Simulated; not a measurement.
C4H3BClF at 3 levels of theory: results, times and hardware

C4H3BClF (SMILES FB1C=CC(Cl)=C1) has 10 atoms, and is taken here as neutral and with spin multiplicity 1. A run at the CCSD(T)/def2-SVP level (117 basis functions) finished in 8.4 s, on 2 threads of an Intel Xeon 6975P-C (Granite Rapids). Every run below took under ten seconds.

Neighbour distances include: C–Cl 1.73 Å, B–F 1.33 Å, C–C 1.35 to 1.52 Å, B–C 1.57 to 1.59 Å. Single points, run with an electronic-structure code. Hardware for each run: 2 threads of an Intel Xeon 6975P-C (Granite Rapids).

Method   Basis                       Energy (hartree)  Correlation energy (hartree)  Wall time  Notes
MP2      def2-TZVPP (270 functions)  −738.12569        −1.14416                      6.3 s      11 frozen orbitals
CCSD(T)  def2-SVP (117 functions)    −737.48567        −0.98375                      8.4 s      11 frozen orbitals

No ratio is drawn from the two times, since the runs differ in settings.

Another geometry was used too. Neighbour distances include: C–Cl 1.70 Å, B–F 1.31 Å, C–C 1.33 to 1.49 Å, B–C 1.57 to 1.59 Å. Single point, run with an electronic-structure code. Settings: def2-SVP (117 functions); no search from other starts. r²SCAN-D4 took 1.2 s on 2 threads of an Intel Xeon 6975P-C (Granite Rapids). Result: energy −738.60734 hartree, HOMO–LUMO gap 2.38 eV.

The CCSD(T)/def2-SVP run was launched with:
    dft run input.yaml --threads 2 --pin off --max-ram 5220MiB --events-out events.jsonl --progress --plain --runs-dir runs

Times are wall-clock times, each measured once on a host shared with other jobs, which makes it rough. The times of the program are those of a development build of December 2026. Unless noted, its times include a search for a lower state from other starts. Results belong to these settings; their convergence is not shown here.
